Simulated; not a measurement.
# What PBE and r²SCAN cost for LiHfIr2

The system is a crystal of composition LiHfIr2. A relaxation of cell and atoms at the r²SCAN level (4 atoms, 12×12×12 k mesh) needed 99 s, on 1 thread of an Arm Neoverse V2. Every run below took under five minutes.

Starting cell: 4 atoms, space group Fm-3m, edges of 4.430 Å, angles of 60°, 15.37 Å³ per atom. Relaxations of cell and atoms, computed with an electronic-structure code. Settings: a 12×12×12 k mesh; no spin polarisation. Each run used 1 thread of an Arm Neoverse V2.

| Method | Basis | Relaxed volume (Å³/atom) | Gap (eV) | Wall time |
| --- | --- | --- | --- | --- |
| PBE | PAW, 420 eV | 15.36 | none | 31 s |
| r²SCAN | PAW, 500 eV | 15.04 | none | 99 s |

No ratio is drawn from the two times, since the runs differ in settings.

The r²SCAN run was launched with `dft run input.yaml --threads 1 --pin off --max-ram 2560MiB --backend cpu --events-out ev --progress --plain --runs-dir out`.

Each time is the wall time of a single run on a host shared with other jobs, which makes it rough. The times of the program are those of a development build of December 2026. Results belong to these settings; their convergence is not shown here.
